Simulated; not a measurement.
# InSbO2 at 2 levels of theory: results, times and hardware

The system is a crystal of composition InSbO2. A run at the r²SCAN level (8 atoms, 8×8×10 k mesh) needed 61 s, on 1 thread of an AMD EPYC 9R45 (Zen 5). Every run below took under five minutes.

Cell: 8 atoms, space group C2/c, edges of 6.540, 6.540 and 5.452 Å, angles of 114°, 114° and 107.4°, 20.21 Å³ per atom. Single points with forces and stress, run with an electronic-structure code. Settings: an 8×8×10 k mesh; no spin polarisation. Each run used 1 thread of an AMD EPYC 9R45 (Zen 5).

| Method | Basis | Gap (eV) | Pressure (GPa) | Largest force (eV/Å) | Wall time | Notes |
| --- | --- | --- | --- | --- | --- | --- |
| PBE | PAW, 420 eV | 0.44 | 0.0 | 0.004 | 3.3 min | also bands on a path, DOS, Bader charges, populations and fields on a grid |
| r²SCAN | PAW, 500 eV | 0.56 | −3.5 | 0.565 | 61 s |  |

No ratio is drawn from the two times, since the runs differ in settings.

The r²SCAN run was launched with `dft run input.yaml --threads 1 --pin off --max-ram 2560MiB --backend cpu --events-out ev --progress --plain --runs-dir out`.

Times are wall-clock times, each measured once on a host shared with other jobs, which makes it rough. The times of the program are those of a development build of December 2026. Gaps are read on the k mesh, which can miss the band edges. The results hold for the settings shown, and need not be converged.
